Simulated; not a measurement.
# CH3BCuF at 3 levels of theory: results, times and hardware

CH3BCuF (SMILES C[B](F)[Cu]) has 7 atoms, and is taken here as neutral and with spin multiplicity 1. A run at the CCSD(T)/def2-TZVP level (156 basis functions) needed 55 s, on 2 threads of an Intel Xeon Platinum 8488C (Sapphire Rapids). Every run below took under a minute.

Neighbour distances: Cu–B 1.97 Å, B–F 1.33 Å, B–C 1.57 Å, C–H 1.10 Å. Single points, computed with an electronic-structure code. Each run used 2 threads of an Intel Xeon Platinum 8488C (Sapphire Rapids).

| Method | Basis | Energy (hartree) | Correlation energy (hartree) | HOMO–LUMO gap (eV) | Dipole (D) | Wall time | Notes |
| --- | --- | --- | --- | --- | --- | --- | --- |
| PBE0 | def2-TZVPD (189 functions) | −1804.81072 | – | 4.61 | 2.20 | 5.7 s | also forces |
| CCSD(T) | def2-TZVP (156 functions) | −1803.93370 | −1.17325 | – | – | 55 s | 8 frozen orbitals |

No ratio is drawn from the two times, since the runs differ in settings.

Another geometry was used too. Neighbour distances: Cu–B 2.00 Å, B–F 1.36 Å, B–C 1.61 Å, C–H 1.09 Å. Single point, run with an electronic-structure code. Settings: def2-SVP (88 functions); no search from other starts. r²SCAN-D4 took 1.2 s on 2 threads of an Intel Xeon Platinum 8488C (Sapphire Rapids). Result: energy −1804.69278 hartree, HOMO–LUMO gap 3.10 eV.

The CCSD(T)/def2-TZVP run was launched with `dft run input.yaml --threads 2 --pin off --max-ram 4350MiB --events-out events.jsonl --progress --plain --runs-dir runs`.

Each time is the wall time of a single run on a host shared with other jobs, which makes it rough. The times of the program are those of a development build of December 2026. Unless noted, its times include a search for a lower state from other starts. Results belong to these settings; their convergence is not shown here.
